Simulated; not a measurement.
# Ti8C8N: results and run times by method

The system is a supercell of composition Ti8C8N. A run at the r²SCAN level (17 atoms, 4×4×4 k mesh) finished in 12 s, on 8 threads of an Intel Xeon at 2.7 GHz. Every run below took under a minute.

Cell: 17 atoms, edges of 6.127 Å, angles of 60°, 9.57 Å³ per atom. Single points with forces, run with an electronic-structure code. Settings: a 4×4×4 k mesh; no spin polarisation. Each run used 8 threads of an Intel Xeon at 2.7 GHz.

| Method | Basis | Gap (eV) | Largest force (eV/Å) | Wall time |
| --- | --- | --- | --- | --- |
| LDA | PAW (an earlier set), 420 eV | none | 0.356 | 7.0 s |
| PBEsol | PAW (an earlier set), 420 eV | none | 0.124 | 7.0 s |
| r²SCAN | PAW (an earlier set), 500 eV | none | 0.163 | 12 s |

No ratio to LDA is drawn for r²SCAN, since the runs differ in settings.

The r²SCAN run was launched with `dft run input.yaml --threads 8 --pin off --max-ram 19783MiB --backend cpu --events-out ev --progress --plain --runs-dir out`.

Times are wall-clock times, each measured once on a shared host, where other jobs can slow it. The program was a development build of December 2026, and later builds may differ in speed. The results hold for the settings shown, and need not be converged.
